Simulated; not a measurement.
# What PBE0 and CCSD(T) cost for BSiClF

BSiClF has 4 atoms, and is taken here with a charge of +1 and with spin multiplicity 1. A run at the CCSD(T)/def2-TZVPP level (146 basis functions) needed 33 s, on 1 thread of an Intel Xeon Platinum 8259CL (Cascade Lake). Every run below took under a minute.

Neighbour distances: Si–Cl 2.37 Å, B–Cl 1.89 Å, B–Si 2.04 Å, B–F 1.28 Å. Single points, computed with an electronic-structure code. Hardware for each run: 1 thread of an Intel Xeon Platinum 8259CL (Cascade Lake).
- PBE0 (def2-TZVPD, 166 functions; also forces): 11 s; energy −873.77628 hartree, HOMO–LUMO gap 3.81 eV
- CCSD(T) (def2-TZVPP, 146 functions; 12 frozen orbitals): 33 s; energy −873.02816 hartree, correlation energy −0.65695 hartree

No ratio is drawn from the two times, since the runs differ in settings.

The CCSD(T)/def2-TZVPP run was launched with `dft run input.yaml --threads 1 --pin off --max-ram 2610MiB --events-out events.jsonl --progress --plain --runs-dir runs`.

Times are wall-clock times, each measured once on a host shared with other jobs, which makes it rough. The program was a development build of December 2026, and later builds may differ in speed. Unless noted, its times include a search for a lower state from other starts. Results belong to these settings; their convergence is not shown here.
